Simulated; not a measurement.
# The cost of calculations on Sr5Pb3F16

The system is a periodic cell of composition Sr5Pb3F16. A run at the HSE06 level (96 atoms, 1×1×1 k mesh) finished in 48 s, on one NVIDIA GB300 GPU and 8 threads of an Arm Neoverse V2. Every run below took under a minute.

Cell: 96 atoms, space group P1, edges of 11.623 Å, angles of 90°, 16.35 Å³ per atom. Single point with forces, populations and analysis of states, run with an electronic-structure code. Settings: plane waves to 420 eV with PAW; a 1×1×1 k mesh; no spin polarisation. HSE06 took 48 s on one NVIDIA GB300 GPU and 8 threads of an Arm Neoverse V2. Result: gap 6.45 eV, largest force 0.010 eV/Å.

Starting cell: 96 atoms, space group P1, edges of 11.624 Å, angles of 90°, 16.36 Å³ per atom. Relaxation of the atoms and part of the cell, computed with an electronic-structure code. Further output: populations. Settings: plane waves to 420 eV with PAW; a 1×1×1 shifted k mesh; no spin polarisation; symmetry off. PBEsol took 11 s on one NVIDIA GB300 GPU and 8 threads of an Arm Neoverse V2. Result: relaxed volume 16.35 Å³/atom, gap 5.06 eV.

The HSE06 run was launched with `dft run in.yaml --threads 8 --pin off --max-ram 118750MiB --runs-dir r --events-out ev --progress --plain --backend cuda --devices 0,`.

Each time is the wall time of a single run on a host shared with other jobs, which makes it rough. Other jobs may have used the GPU too. The program was a development build of December 2026, and later builds may differ in speed. Gaps are read on the k mesh, which can miss the band edges. The results hold for the settings shown, and need not be converged.
